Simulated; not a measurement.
# The cost of calculations on Cd2Se3

Cd2Se3 has 5 atoms, and is taken here with a charge of −1 and with spin multiplicity 2. A run at the RPA@PBE/def2-TZVPD level (251 basis functions) needed 22 s, on 4 threads of an Arm Neoverse V2, building on an earlier run.

Neighbour distances: Cd–Se 2.85 Å, Se–Se 2.36 Å. No bond of normal length joins CdSe3 and Cd, which come within 3.32 Å. Single points, run with an electronic-structure code. Settings: def2-TZVPD (251 functions); unrestricted; no search from other starts; core potential; started from an earlier run. Each one ran with 4 threads of an Arm Neoverse V2.

| Method | Energy (hartree) | Correlation energy (hartree) | Wall time | Notes |
| --- | --- | --- | --- | --- |
| BLYP-D4 | −7540.44371 | – | 12 s |  |
| PBE-D4 | −7539.32720 | – | 10 s | also forces |
| r²SCAN-D4 | −7540.45838 | – | 23 s |  |
| HF | −7533.40586 | – | 21 s |  |
| PBE0-D4 | −7539.51830 | – | 21 s |  |
| MP2 | −7535.22453 | −1.81867 | 28 s | 27 frozen orbitals |
| RPA@PBE | −7535.80795 | −2.51878 | 22 s | 27 frozen orbitals |

No ratio to PBE-D4 is drawn for the higher levels, since the runs differ in settings.

The RPA@PBE run was launched with `dft run in.yaml --threads 4 --pin off --events-out ev --progress --plain --max-ram 4787MiB`.

Each time is the wall time of a single run on a host shared with other jobs, which makes it rough. The program was a development build of December 2026, and later builds may differ in speed. The results hold for the settings shown, and need not be converged.
